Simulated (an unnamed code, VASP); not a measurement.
AlBBi2: results and run times by method

The system is a crystal of composition AlBBi2. A run at the HSE06 level (4 atoms, 4×4×2 k mesh) took 22 min in VASP, with 1 MPI rank on an AMD EPYC (Zen 5).

Cell: 4 atoms, space group P-4m2, edges of 4.174, 4.174 and 6.081 Å, angles of 90°, 26.48 Å³ per atom. Single points with forces and stress, run with VASP 6.6.1. Settings: no spin polarisation.

Method  Basis                      k mesh  Gap (eV)  Pressure (GPa)  Largest force (eV/Å)  Wall time  Hardware                                         Notes
PBE     PAW (Al, B, Bi_d), 520 eV  6×6×4   none      1.2             0.103                 32 s       1 MPI rank, Intel Xeon 6975P-C (Granite Rapids)
r²SCAN  PAW (Al, B, Bi_d), 520 eV  6×6×4   none      −0.1            0.020                 2.0 min    1 MPI rank, Intel Xeon 6975P-C (Granite Rapids)
HSE06   PAW (Al, B, Bi_d), 420 eV  4×4×2   none      −0.3            0.166                 22 min     1 MPI rank, AMD EPYC (Zen 5)                     also fields on a grid

No ratio to PBE is drawn for r²SCAN or HSE06, because of different hardware or settings or possibly different loads on the hosts. The times of r²SCAN and HSE06 include a first step with PBE, which took 26 s and 14 s. A busy host probably lengthened the run of PBE.

The cell is the same as above. Single points, run with the unnamed code. Settings: no spin polarisation.

Method  Basis        k mesh  Gap (eV)  Pressure (GPa)  Largest force (eV/Å)  Hardware                    Notes
PBE     PAW, 420 eV  4×4×4   none      1.4             0.144                 4 threads, Arm Neoverse N1  also forces and stress
r²SCAN  PAW, 500 eV  6×6×4   none      –               –                     4 threads, Arm Neoverse V2  also bands on a path and Wannier functions
HSE06   PAW, 420 eV  4×4×2   none      −0.3            0.177                 4 threads, Arm Neoverse N1  also forces and stress

No ratio to PBE is drawn for r²SCAN or HSE06, since the runs differ in hardware or settings.

Starting cell: 4 atoms, space group P-4m2, edges of 4.204, 4.204 and 6.132 Å, angles of 90°, 27.09 Å³ per atom. Relaxation of cell and atoms, run with VASP 6.6.1. Settings: plane waves to 600 eV with PAW (Al, B, Bi_d); a 6×6×4 k mesh; no spin polarisation. r²SCAN took 14 min with 1 MPI rank on an Intel Xeon. Result: relaxed volume 26.45 Å³/atom, no gap.

The time of r²SCAN includes a first step with PBE, which took 59 s.

Each step of the HSE06 (VASP) run was launched with:
    mpirun -np 1 vasp_std > vasp.out

Each time is the wall time of a single run on a host shared with other jobs, which makes it rough. The 4×4×2 mesh is coarse, and a denser one would cost more. The results hold for the settings shown, and need not be converged.
